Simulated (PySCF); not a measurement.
# What ωB97X-D and PBE0 cost for C4H6OS

C4H6OS (SMILES O=S1C=CCC1) has 12 atoms, and is taken here as neutral and with spin multiplicity 1. An NMR calculation at the PBE0/pcSseg-1 level (139 basis functions) took 14 s in PySCF, on 1 thread of an Intel Xeon Platinum 8488C (Sapphire Rapids). Every run below took under a minute.

Neighbour distances: S–O 1.50 Å, C–S 1.80 to 1.85 Å, C–C 1.33 to 1.53 Å, C–H 1.09 to 1.10 Å. TDDFT calculation with polarisability, computed with PySCF 2.14.0 (with in-house routines). Settings: def2-SVPD (178 functions); density fitting; continuum solvent, methanol. ωB97X-D (6 singlets) took 25 s on 1 thread of an Intel Xeon Platinum 8488C (Sapphire Rapids). Result: lowest singlet excitation 5.17 eV, HOMO–LUMO gap 9.83 eV.

The geometry is the same as above. NMR calculation, run with PySCF 2.14.0 (with in-house routines). Settings: pcSseg-1 (139 functions); density fitting; continuum solvent, methanol. PBE0 took 14 s on 1 thread of an Intel Xeon Platinum 8488C (Sapphire Rapids). Result: mean C shielding 86.7 ppm, mean H shielding 26.91 ppm, HOMO–LUMO gap 6.15 eV.

Times are wall-clock times, each measured once on a shared host, where other jobs can slow it. The results hold for the settings shown, and need not be converged.
